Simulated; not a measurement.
# The cost of calculations on CH5BF2OSi

CH5BF2OSi (SMILES COB(F)[SiH2]F) has 11 atoms, and is taken here as neutral and with spin multiplicity 1. A run at the CCSD(T)/def2-TZVPP level (267 basis functions) finished in 5.4 min, on 4 threads of an Arm Neoverse V1. Every run below took under ten minutes.

Neighbour distances include: Si–F 1.61 Å, B–Si 2.04 Å, C–O 1.42 Å, B–F 1.34 Å. Single points, run with an electronic-structure code. Hardware for each run: 4 threads of an Arm Neoverse V1.

| Method | Basis | Energy (hartree) | Correlation energy (hartree) | HOMO–LUMO gap (eV) | Dipole (D) | Wall time | Notes |
| --- | --- | --- | --- | --- | --- | --- | --- |
| PBE-D4 | def2-TZVPP (267 functions) | −630.16201 | – | 5.36 | 1.44 | 3.0 s | also forces |
| r²SCAN-D4 | def2-TZVPP (267 functions) | −630.49021 | – | 5.90 | 1.44 | 6.0 s | also forces |
| PBE0-D4 | def2-TZVPP (267 functions) | −630.20203 | – | 7.69 | – | 4.0 s |  |
| ωB97M-V | def2-TZVPP (267 functions) | −630.54984 | – | 11.85 | 1.44 | 15 s | also forces |
| ωB97X-V | def2-TZVPP (267 functions) | −630.52071 | – | 12.27 | – | 9.5 s |  |
| B2PLYP | def2-TZVPP (267 functions) | −630.34245 | – | – | – | 7.5 s | 10 frozen orbitals |
| MP2 | def2-QZVPP (505 functions) | −629.69542 | −1.21338 | – | – | 39 s | 10 frozen orbitals |
| CCSD(T) | def2-TZVPP (267 functions) | −629.64970 | −1.19274 | – | – | 5.4 min | 10 frozen orbitals |

With matching settings and hardware, r²SCAN-D4/def2-TZVPP took about 2.0 times as long as PBE-D4/def2-TZVPP, and ωB97M-V/def2-TZVPP about 4.8 times. No ratio to PBE-D4/def2-TZVPP is drawn for the other higher levels, since the runs differ in settings.

The CCSD(T)/def2-TZVPP run was launched with `dft run in.yaml --threads 4 --pin off --events-out ev --progress --plain --max-ram 10444MiB`.

Times are wall-clock times, each measured once on a shared host, where other jobs can slow it. The times of the program are those of a development build of December 2026. Unless noted, its times include a search for a lower state from other starts. The results hold for the settings shown, and need not be converged.
